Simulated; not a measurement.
# CH2GaN: results and run times by method

CH2GaN (SMILES [CH-]1[NH][Ga+]1) has 5 atoms, and is taken here as neutral and with spin multiplicity 1. A run at the CCSD(T)/def2-TZVPP level (138 basis functions) took 28 s, on 1 thread of an Arm Neoverse V2. Every run below took under a minute.

Neighbour distances include: Ga–N 2.21 Å, Ga–C 2.12 Å, C–N 1.29 Å, N–H 1.03 Å. Single points, run with an electronic-structure code. Hardware for each run: 1 thread of an Arm Neoverse V2.

| Method | Basis | Energy (hartree) | Correlation energy (hartree) | HOMO–LUMO gap (eV) | Dipole (D) | Wall time | Notes |
| --- | --- | --- | --- | --- | --- | --- | --- |
| PBE0 | def2-TZVPD (146 functions) | −2018.54006 | – | 4.86 | 1.59 | 4.5 s | also forces |
| CCSD(T) | def2-TZVPP (138 functions) | −2017.32419 | −0.60062 | – | – | 28 s | 11 frozen orbitals |

No cost ratio is given, since the runs differ in settings.

Another geometry was used too. Neighbour distances include: Ga–N 2.11 Å, Ga–C 2.16 Å, C–N 1.29 Å, N–H 1.03 Å. Single point, run with an electronic-structure code. Settings: def2-SVP (70 functions); no search from other starts. r²SCAN-D4 took 1.5 s on 1 thread of an Arm Neoverse V2. Result: energy −2018.48606 hartree.

The CCSD(T)/def2-TZVPP run was launched with `dft run input.yaml --threads 1 --pin off --max-ram 2610MiB --events-out events.jsonl --progress --plain --runs-dir runs`.

Times are wall-clock times, each measured once on a shared host, where other jobs can slow it. The times of the program are those of a development build of December 2026. Unless noted, its times include a search for a lower state from other starts. Results belong to these settings; their convergence is not shown here.
